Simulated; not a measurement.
# How long does r²SCAN take for BSi2H3O?

BSi2H3O (SMILES O=[Si]=[BH-][SiH2+]) has 7 atoms, and is taken here as neutral and with spin multiplicity 1. A run at the r²SCAN-D4/def2-SVP level (79 basis functions) needed 1.3 s, on 2 threads of an Arm Neoverse V1. Every run below took under ten seconds.

Neighbour distances: Si–O 1.51 Å, B–Si 1.85 to 1.86 Å, Si–H 1.48 Å, B–H 1.19 Å. Single points, computed with an electronic-structure code. Each one ran with 2 threads of an Arm Neoverse V1.

| Method | Basis | Energy (hartree) | Wall time | Notes |
| --- | --- | --- | --- | --- |
| r²SCAN-D4 | def2-SVP (79 functions) | −680.42562 | 1.3 s | no search from other starts |
| HF | STO-3G (31 functions) | −670.97508 | 0.10 s |  |

No cost ratio is given, since the runs differ in settings.

The r²SCAN-D4/def2-SVP run was launched with `dft run input.yaml --threads 2 --pin off --max-ram 4350MiB --events-out events.jsonl --progress --plain --runs-dir runs`.

Each time is the wall time of a single run on a shared host, where other jobs can slow it. The times of the program are those of a development build of December 2026. Unless noted, its times include a search for a lower state from other starts. The results hold for the settings shown, and need not be converged.
